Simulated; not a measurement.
# The cost of calculations on Ag2Br

Ag2Br has 3 atoms, and is taken here with a charge of −1 and with spin multiplicity 3, which need not be its ground state. A run at the PBE0-D4/def2-TZVPD level (137 basis functions) took 4.9 s, on 4 threads of an Arm Neoverse V2. Every run below took under ten seconds.

Neighbour distances: Ag–Ag 2.63 Å, Ag–Br 2.42 Å. Single points, run with an electronic-structure code. Settings: def2-TZVPD (137 functions); unrestricted; no search from other starts; core potential. Each one ran with 4 threads of an Arm Neoverse V2.
- PBE-D4 (started from an earlier run): 2.9 s; energy −2867.87101 hartree
- r²SCAN-D4 (started from an earlier run): 7.5 s; energy −2868.31547 hartree
- PBE0-D4: 4.9 s; energy −2867.91793 hartree

No ratio to PBE-D4 is drawn for r²SCAN-D4 or PBE0-D4, because of different settings or a start from an earlier run. The highest filled level lies above zero in at least one run, where the extra charge is then held only by the finite basis.

The PBE0-D4 run was launched with `dft run in.yaml --threads 4 --pin off --events-out ev --progress --plain --max-ram 3916MiB`.

Times are wall-clock times, each measured once on a host shared with other jobs, which makes it rough. The times of the program are those of a development build of December 2026. Results belong to these settings; their convergence is not shown here.
